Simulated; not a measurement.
# Timings for WSi4: PBE and r²SCAN

The system is a crystal of composition WSi4. A run at the r²SCAN level (5 atoms, 14×14×14 k mesh) needed 32 s, on 1 thread of an Arm Neoverse V2. Every run below took under five minutes.

Cell: 5 atoms, space group I4/mmm, edges of 6.775 Å, angles of 151.6°, 151.6° and 40.7°, 14.08 Å³ per atom. Single points with forces and stress, computed with an electronic-structure code. Settings: a 14×14×14 k mesh; no spin polarisation. Each run used 1 thread of an Arm Neoverse V2.
- PBE (plane waves to 420 eV with PAW; also bands on a path, DOS, Bader charges, populations and fields on a grid): 93 s; no gap, pressure 0.0 GPa, largest force 0.000 eV/Å
- r²SCAN (plane waves to 500 eV with PAW): 32 s; no gap, pressure −3.8 GPa, largest force 0.144 eV/Å

No ratio is drawn from the two times, since the runs differ in settings.

The r²SCAN run was launched with `dft run input.yaml --threads 1 --pin off --max-ram 2560MiB --backend cpu --events-out ev --progress --plain --runs-dir out`.

Each time is the wall time of a single run on a shared host, where other jobs can slow it. The times of the program are those of a development build of December 2026. Results belong to these settings; their convergence is not shown here.
